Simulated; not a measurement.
# What PBE and r²SCAN cost for ZrPb2O5

The system is a crystal of composition ZrPb2O5. A run at the r²SCAN level (8 atoms, 12×12×12 k mesh) needed 1.7 min, on 1 thread of an Intel Xeon at 2.7 GHz.

Starting cell: 8 atoms, space group R-3m, edges of 9.453 Å, angles of 22.7°, 13.75 Å³ per atom. Relaxation of cell and atoms, run with an electronic-structure code. Settings: plane waves to 420 eV with PAW; a 12×12×12 k mesh; no spin polarisation. PBE took 4.6 min on 1 thread of an Intel Xeon at 2.7 GHz. Result: relaxed volume 13.75 Å³/atom, no gap.

Another cell: 8 atoms, space group R-3m, edges of 9.474 Å, angles of 22.6°, 13.75 Å³ per atom. Single point with forces and stress, run with an electronic-structure code. Settings: plane waves to 500 eV with PAW; a 12×12×12 k mesh; no spin polarisation. r²SCAN took 1.7 min on 1 thread of an Intel Xeon at 2.7 GHz. Result: no gap, pressure −4.5 GPa, largest force 0.235 eV/Å.

The r²SCAN run was launched with `dft run input.yaml --threads 1 --pin off --max-ram 2560MiB --backend cpu --events-out ev --progress --plain --runs-dir out`.

Each time is the wall time of a single run on a shared host, where other jobs can slow it. The program was a development build of December 2026, and later builds may differ in speed. The results hold for the settings shown, and need not be converged.
